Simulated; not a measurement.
# How long does PBE0 take for C2H6AsCu?

C2H6AsCu has 10 atoms, and is taken here with a charge of −1 and with spin multiplicity 2. A run at the PBE0-D4/def2-TZVPD level (230 basis functions) took 38 s, on 4 threads of an Arm Neoverse V2, building on an earlier run. Every run below took under five minutes.

Neighbour distances include: Cu–As 2.32 Å, Cu–C 1.90 Å, C–C 1.34 Å, As–H 1.51 Å. Single points, computed with an electronic-structure code. Settings: def2-TZVPD (230 functions); unrestricted; no search from other starts; started from an earlier run. Hardware for each run: 4 threads of an Arm Neoverse V2.

| Method | Energy (hartree) | Wall time |
| --- | --- | --- |
| PBE-D4 | −3955.52007 | 22 s |
| r²SCAN-D4 | −3956.12885 | 2.1 min |
| PBE0-D4 | −3955.57958 | 38 s |

No ratio to PBE-D4 is drawn for r²SCAN-D4 or PBE0-D4, because of a start from an earlier run. The highest filled level lies above zero in at least one run, where the extra charge is then held only by the finite basis.

The PBE0-D4 run was launched with `dft run in.yaml --threads 4 --pin off --events-out ev --progress --plain --max-ram 3916MiB`.

Each time is the wall time of a single run on a host shared with other jobs, which makes it rough. The program was a development build of December 2026, and later builds may differ in speed. The results hold for the settings shown, and need not be converged.
